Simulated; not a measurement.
# How long does B97 take for SnH4O3?

SnH4O3 (SMILES [OH][SnH]([OH])[OH]) has 8 atoms, and is taken here as neutral and with spin multiplicity 3, which need not be its ground state. A run at the B97/ANO-RCC-VTZP level (214 basis functions) took 5.3 min, on 4 threads of an Arm Neoverse V2. Every run below took under ten minutes.

Neighbour distances: Sn–O 1.95 Å, Sn–H 1.69 Å, O–H 0.96 Å. Single point with forces, computed with an electronic-structure code. Settings: ANO-RCC-VTZP (214 functions); unrestricted. B97 took 5.3 min on 4 threads of an Arm Neoverse V2. Result: energy −6404.49250 hartree, dipole 0.52 D.

Another geometry was used too. Neighbour distances: Sn–O 1.92 Å, Sn–H 1.65 Å, O–H 0.96 Å. Single point, computed with an electronic-structure code. Settings: def2-SVP (88 functions); unrestricted; no search from other starts; core potential. r²SCAN-D4 took 2.8 s on 2 threads of an Arm Neoverse V2. Result: energy −441.96749 hartree.

The B97/ANO-RCC-VTZP run was launched with `dft run in.yaml --threads 4 --pin off --events-out ev --progress --plain --max-ram 10444MiB`.

Each time is the wall time of a single run on a host shared with other jobs, which makes it rough. The times of the program are those of a development build of December 2026. Unless noted, its times include a search for a lower state from other starts. The results hold for the settings shown, and need not be converged.
